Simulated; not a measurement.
# MgZn7O8 at 3 levels of theory: results, times and hardware

The system is a crystal of composition MgZn7O8. A relaxation of cell and atoms at the r²SCAN level (16 atoms, 6×6×6 k mesh) took 3.5 min, on 8 threads of an Intel Xeon Platinum 8375C (Ice Lake).

Starting cell: 16 atoms, space group Fmm2, edges of 6.127, 6.127 and 6.507 Å, angles of 105.4°, 105.4° and 115.8°, 11.90 Å³ per atom. Relaxations of cell and atoms, computed with an electronic-structure code. Settings: no spin polarisation. Each run used 8 threads of an Intel Xeon Platinum 8375C (Ice Lake).

| Method | Basis | k mesh | Relaxed volume (Å³/atom) | Gap (eV) | Wall time | Notes |
| --- | --- | --- | --- | --- | --- | --- |
| LDA | PAW (an earlier set), 420 eV | 6×6×6 | 10.85 | 1.16 | 2.9 min |  |
| PBEsol | PAW (an earlier set), 420 eV | 6×6×6 | 11.27 | 1.03 | 3.1 min |  |
| r²SCAN | PAW (an earlier set), 500 eV | 6×6×6 | 11.27 | 1.59 | 3.5 min | also fields on a grid |
| r²SCAN | PAW (an earlier set), 600 eV | 8×8×8 | 11.27 | 1.60 | 8.5 min | also fields on a grid |

No ratio to LDA is drawn for r²SCAN (6×6×6 mesh) or r²SCAN (8×8×8 mesh), since the runs differ in settings.

The r²SCAN (6×6×6 mesh) run was launched with `dft run input.yaml --threads 8 --pin off --max-ram 24576MiB --backend cpu --events-out ev --progress --plain --runs-dir out`.

Times are wall-clock times, each measured once on a host shared with other jobs, which makes it rough. The program was a development build of December 2026, and later builds may differ in speed. Gaps are read on the k mesh, which can miss the band edges. Results belong to these settings; their convergence is not shown here.
